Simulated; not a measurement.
# The cost of calculations on GaHO2

The system is a crystal of composition GaHO2. A relaxation of cell and atoms at the r²SCAN level (8 atoms, 8×6×6 k mesh) finished in 2.4 min, on 1 thread of a virtual AMD Turin (Zen 5). Every run below took under five minutes.

Starting cell: 8 atoms, space group Pmn2_1, edges of 2.965, 4.334 and 4.900 Å, angles of 90°, 7.87 Å³ per atom. Relaxations of cell and atoms, computed with an electronic-structure code. Settings: no spin polarisation.
- PBE-D3(BJ) (plane waves to 420 eV with PAW; 6×6×4 mesh): 40 s on 2 threads of an Arm Neoverse V1; relaxed volume 8.05 Å³/atom, gap 3.20 eV
- r²SCAN (plane waves to 500 eV with PAW; 8×6×6 mesh): 2.4 min on 1 thread of a virtual AMD Turin (Zen 5); relaxed volume 7.88 Å³/atom, gap 4.09 eV

No ratio is drawn from the two times, since the runs differ in hardware and settings.

The r²SCAN run was launched with `dft run input.yaml --threads 1 --pin off --max-ram 3072MiB --backend cpu --events-out ev --progress --plain --runs-dir out`.

Times are wall-clock times, each measured once on a shared host, where other jobs can slow it. The program was a development build of December 2026, and later builds may differ in speed. Gaps are read on the k mesh, which can miss the band edges. Results belong to these settings; their convergence is not shown here.
